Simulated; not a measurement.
# The cost of calculations on C2H4AlO

C2H4AlO (SMILES [CH]=C[O][AlH2]) has 8 atoms, and is taken here as neutral and with spin multiplicity 2. A run at the r²SCAN-D4/def2-SVP level (80 basis functions) took 4.2 s, on 2 threads of an Intel Xeon at 2.5 GHz (Skylake/Cascade Lake). Every run below took under ten seconds.

Neighbour distances include: Al–O 1.65 Å, C–O 1.38 Å, C–C 1.29 Å, Al–H 1.53 Å. Single points, computed with an electronic-structure code. Settings: unrestricted. Each one ran with 2 threads of an Intel Xeon at 2.5 GHz (Skylake/Cascade Lake).

| Method | Basis | Energy (hartree) | Wall time | Notes |
| --- | --- | --- | --- | --- |
| r²SCAN-D4 | def2-SVP (80 functions) | −395.87567 | 4.2 s | no search from other starts |
| HF | STO-3G (28 functions) | −389.89568 | 0.39 s |  |

No cost ratio is given, since the runs differ in settings. ⟨S²⟩ of the unrestricted determinant reaches 1.06, against 0.75 for a pure spin state.

The r²SCAN-D4/def2-SVP run was launched with `dft run input.yaml --threads 2 --pin off --max-ram 4350MiB --events-out events.jsonl --progress --plain --runs-dir runs`.

Times are wall-clock times, each measured once on a shared host, where other jobs can slow it. The times of the program are those of a development build of December 2026. Unless noted, its times include a search for a lower state from other starts. Results belong to these settings; their convergence is not shown here.
